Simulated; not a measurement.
# What PBE and B2PLYP cost for ZnAl

ZnAl (SMILES [Al][Zn]) has 2 atoms, and is taken here as neutral and with spin multiplicity 2. A geometry optimisation at the B2PLYP/def2-TZVPP level (106 basis functions) took 64 s, on 2 threads of an Intel Xeon at 2.5 GHz (Skylake/Cascade Lake). Every run below took under five minutes.

Neighbour distances at the start: Zn–Al 2.72 Å. Geometry optimisations, computed with an electronic-structure code. Settings: def2-TZVPP (106 functions); unrestricted. Each run used 2 threads of an Intel Xeon at 2.5 GHz (Skylake/Cascade Lake).
- PBE-D4: 21 s; energy −2021.37811 hartree, dipole 0.55 D
- r²SCAN-D4: 56 s; energy −2021.72395 hartree, dipole 0.59 D
- B3LYP-D4: 41 s; energy −2021.85392 hartree, dipole 0.50 D
- B2PLYP (14 frozen orbitals): 64 s; energy −2021.37465 hartree

No ratio to PBE-D4 is drawn for r²SCAN-D4, B3LYP-D4 or B2PLYP, because of possibly different numbers of steps.

The B2PLYP run was launched with `dft run input.yaml --threads 2 --pin off --max-ram 5120MiB --backend cpu --events-out ev --progress --plain --runs-dir out`.

Times are wall-clock times, each measured once on a shared host, where other jobs can slow it. The times of the program are those of a development build of December 2026. Unless noted, its times include a search for a lower state from other starts. The results hold for the settings shown, and need not be converged.
